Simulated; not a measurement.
Timings for C3H4BrF: BLYP, CCSD(T) and more

C3H4BrF (SMILES FC1(Br)CC1) has 9 atoms, and is taken here as neutral and with spin multiplicity 1. A run at the CCSD(T)/def2-TZVPP level (228 basis functions) took 46 s, on 4 threads of an AMD EPYC 9R45 (Zen 5).

Neighbour distances: C–Br 1.91 Å, C–F 1.35 Å, C–C 1.48 to 1.52 Å, C–H 1.08 Å. Single points, run with an electronic-structure code. Each one ran with 4 threads of an AMD EPYC 9R45 (Zen 5).

Method      Basis                       Energy (hartree)  Correlation energy (hartree)  HOMO–LUMO gap (eV)  Dipole (D)  Wall time  Notes
BLYP-D4     def2-TZVPP (228 functions)  −2790.74392       –                             5.25                –           0.70 s
revPBE-D4   def2-TZVPP (228 functions)  −2790.50571       –                             5.32                –           0.65 s
B97M-V      def2-TZVPP (228 functions)  −2790.27773       –                             6.00                –           2.5 s
r²SCAN-D4   def2-TZVPP (228 functions)  −2790.64709       –                             5.82                2.22        1.4 s      also forces
HF          def2-TZVPD (244 functions)  −2787.82597       –                             –                   2.40        1.4 s      also forces
HSE06-D4    def2-TZVPP (228 functions)  −2790.23818       –                             6.84                –           1.1 s
PBE0-D4     def2-TZVPP (228 functions)  −2790.24506       –                             7.63                –           1.0 s
r²SCAN0-D4  def2-TZVPP (228 functions)  −2790.62121       –                             7.96                –           1.5 s
B2PLYP      def2-TZVPP (228 functions)  −2790.22513       –                             –                   –           1.8 s      13 frozen orbitals
MP2         def2-QZVPP (437 functions)  −2789.27928       −1.39430                      –                   –           7.5 s      13 frozen orbitals
RPA@PBE     def2-TZVPP (228 functions)  −2789.34919       −1.57943                      –                   –           1.6 s      13 frozen orbitals
CCSD(T)     def2-TZVPP (228 functions)  −2788.91182       −1.08561                      –                   –           46 s       13 frozen orbitals

At the same numerical settings on the same kind of machine, B2PLYP/def2-TZVPP took about 0.71 times as long as B97M-V/def2-TZVPP, RPA@PBE/def2-TZVPP about 0.65 times and CCSD(T)/def2-TZVPP about 19 times. A ratio under one can come from fewer iterations or a quieter host. No ratio to B97M-V/def2-TZVPP is drawn for MP2/def2-QZVPP, since the runs differ in settings.

The CCSD(T)/def2-TZVPP run was launched with:
    dft run in.yaml --threads 4 --pin off --events-out ev --progress --plain --max-ram 10444MiB

Times are wall-clock times, each measured once on a shared host, where other jobs can slow it. The program was a development build of December 2026, and later builds may differ in speed. Unless noted, its times include a search for a lower state from other starts. The results hold for the settings shown, and need not be converged.
